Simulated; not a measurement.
# C4H3BrN2S: results and run times by method

C4H3BrN2S (SMILES C=Cc1nsnc1Br) has 11 atoms, and is taken here as neutral and with spin multiplicity 1. A run at the r²SCAN-D4/def2-SVP level (149 basis functions) needed 2.7 s, on 4 threads of an Arm Neoverse V1.

Neighbour distances include: C–Br 1.87 Å, N–S 1.61 to 1.62 Å, C–N 1.31 to 1.32 Å, C–C 1.33 to 1.45 Å. Single points, computed with an electronic-structure code. Each one ran with 4 threads of an Arm Neoverse V1.
- r²SCAN-D4 (def2-SVP, 149 functions; no search from other starts): 2.7 s; energy −3235.22385 hartree
- HF (STO-3G, 60 functions): 0.30 s; energy −3196.61800 hartree

No ratio is drawn from the two times, since the runs differ in settings.

The r²SCAN-D4/def2-SVP run was launched with `dft run input.yaml --threads 4 --pin off --max-ram 7830MiB --events-out events.jsonl --progress --plain --runs-dir runs`.

Times are wall-clock times, each measured once on a host shared with other jobs, which makes it rough. The program was a development build of December 2026, and later builds may differ in speed. Unless noted, its times include a search for a lower state from other starts. Results belong to these settings; their convergence is not shown here.
